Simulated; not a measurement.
# The cost of calculations on SiAsH3O

SiAsH3O has 6 atoms, and is taken here with a charge of +1 and with spin multiplicity 2. A run at the CCSD(T)/def2-TZVPP level (163 basis functions) took 3.0 min, on 2 threads of an Arm Neoverse V1.

Neighbour distances include: Si–As 2.27 Å, As–O 1.90 Å, Si–O 1.65 Å, As–H 1.54 Å. Single points, computed with an electronic-structure code. Settings: unrestricted. Hardware for each run: 2 threads of an Arm Neoverse V1.

| Method | Basis | Energy (hartree) | Correlation energy (hartree) | Wall time | Notes |
| --- | --- | --- | --- | --- | --- |
| PBE-D4 | def2-TZVPP (163 functions) | −2601.54579 | – | 6.0 s |  |
| r²SCAN-D4 | def2-TZVPP (163 functions) | −2602.03307 | – | 12 s |  |
| B3LYP-D4 | def2-TZVPP (163 functions) | −2602.17243 | – | 7.5 s |  |
| PBE0-D4 | def2-TZVPP (163 functions) | −2601.62937 | – | 7.5 s |  |
| ωB97M-V | def2-TZVPP (163 functions) | −2601.92949 | – | 24 s |  |
| B2PLYP | def2-TZVPP (163 functions) | −2601.56243 | – | 18 s | 15 frozen orbitals |
| MP2 | def2-QZVPP (306 functions) | −2600.42976 | −0.89476 | 59 s | 15 frozen orbitals |
| CCSD(T) | def2-TZVPP (163 functions) | −2600.11148 | −0.63522 | 3.0 min | 15 frozen orbitals |

No ratio to PBE-D4/def2-TZVPP is drawn for the higher levels, because of different settings or searches for a lower state.

The CCSD(T)/def2-TZVPP run was launched with `dft run in.yaml --threads 2 --pin off --events-out ev --progress --plain --max-ram 4352MiB`.

Times are wall-clock times, each measured once on a shared host, where other jobs can slow it. The times of the program are those of a development build of December 2026. Unless noted, its times include a search for a lower state from other starts. Results belong to these settings; their convergence is not shown here.
